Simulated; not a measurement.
# CH3BF: results and run times by method

CH3BF (SMILES [BH]CF) has 6 atoms, and is taken here as neutral and with spin multiplicity 2. A run at the CCSD(T)/def2-TZVPP level (135 basis functions) needed 37 s, on 2 threads of an Arm Neoverse V2. Every run below took under a minute.

Neighbour distances: C–F 1.39 Å, B–C 1.53 Å, C–H 1.10 Å, B–H 1.19 Å. Single points, run with an electronic-structure code. Settings: def2-TZVPP (135 functions); unrestricted. Each one ran with 2 threads of an Arm Neoverse V2.
- PBE-D4: 1.6 s; energy −164.36790 hartree
- r²SCAN-D4: 3.6 s; energy −164.47812 hartree
- B3LYP-D4: 1.8 s; energy −164.57421 hartree
- PBE0-D4: 1.8 s; energy −164.38066 hartree
- ωB97M-V: 6.0 s; energy −164.49474 hartree
- CCSD(T) (3 frozen orbitals): 37 s; energy −164.24921 hartree, correlation energy −0.53392 hartree

No ratio to PBE-D4 is drawn for the higher levels, because of different settings or searches for a lower state.

The CCSD(T) run was launched with `dft run in.yaml --threads 2 --pin off --events-out ev --progress --plain --max-ram 4352MiB`.

Times are wall-clock times, each measured once on a host shared with other jobs, which makes it rough. The program was a development build of December 2026, and later builds may differ in speed. Unless noted, its times include a search for a lower state from other starts. The results hold for the settings shown, and need not be converged.
